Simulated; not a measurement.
The cost of calculations on C3H8BNO3

C3H8BNO3 (SMILES COC1COB(N)O1) has 16 atoms, and is taken here as neutral and with spin multiplicity 1. A run at the CCSD(T)/def2-SVP level (152 basis functions) needed 47 s, on 4 threads of an Arm Neoverse V1. Every run below took under a minute.

Neighbour distances include: C–O 1.38 to 1.41 Å, B–O 1.37 to 1.39 Å, C–C 1.54 Å, B–N 1.40 Å. Single points, run with an electronic-structure code. Hardware for each run: 4 threads of an Arm Neoverse V1.

Method   Basis                       Energy (hartree)  Correlation energy (hartree)  Wall time  Notes
MP2      def2-TZVPP (360 functions)  −423.80005        −1.50336                      9.6 s      8 frozen orbitals
CCSD(T)  def2-SVP (152 functions)    −423.09444        −1.29257                      47 s       8 frozen orbitals

No ratio is drawn from the two times, since the runs differ in settings.

Another geometry was used too. Neighbour distances include: C–O 1.39 to 1.41 Å, B–O 1.38 to 1.39 Å, C–C 1.56 Å, B–N 1.39 Å. Single point, run with an electronic-structure code. Settings: def2-SVP (152 functions); no search from other starts. r²SCAN-D4 took 1.8 s on 4 threads of an Arm Neoverse V1. Result: energy −423.98406 hartree.

The CCSD(T)/def2-SVP run was launched with:
    dft run input.yaml --threads 4 --pin off --max-ram 7830MiB --events-out events.jsonl --progress --plain --runs-dir runs

Each time is the wall time of a single run on a host shared with other jobs, which makes it rough. The times of the program are those of a development build of December 2026. Unless noted, its times include a search for a lower state from other starts. The results hold for the settings shown, and need not be converged.
